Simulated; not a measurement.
# C5H12NP at 2 levels of theory: results, times and hardware

C5H12NP (SMILES CC=PN(C)CC) has 19 atoms, and is taken here as neutral and with spin multiplicity 1. A run at the r²SCAN-D4/def2-SVP level (162 basis functions) needed 2.9 s, on 4 threads of an Arm Neoverse V1. Every run below took under ten seconds.

Neighbour distances include: P–N 1.69 Å, C–P 1.68 Å, C–N 1.44 to 1.45 Å, C–C 1.50 to 1.53 Å. Single points, run with an electronic-structure code. Hardware for each run: 4 threads of an Arm Neoverse V1.
- r²SCAN-D4 (def2-SVP, 162 functions; no search from other starts): 2.9 s; energy −593.36079 hartree
- HF (STO-3G, 51 functions): 0.33 s; energy −584.63015 hartree

No cost ratio is given, since the runs differ in settings.

The r²SCAN-D4/def2-SVP run was launched with `dft run input.yaml --threads 4 --pin off --max-ram 7830MiB --events-out events.jsonl --progress --plain --runs-dir runs`.

Each time is the wall time of a single run on a shared host, where other jobs can slow it. The times of the program are those of a development build of December 2026. Unless noted, its times include a search for a lower state from other starts. The results hold for the settings shown, and need not be converged.
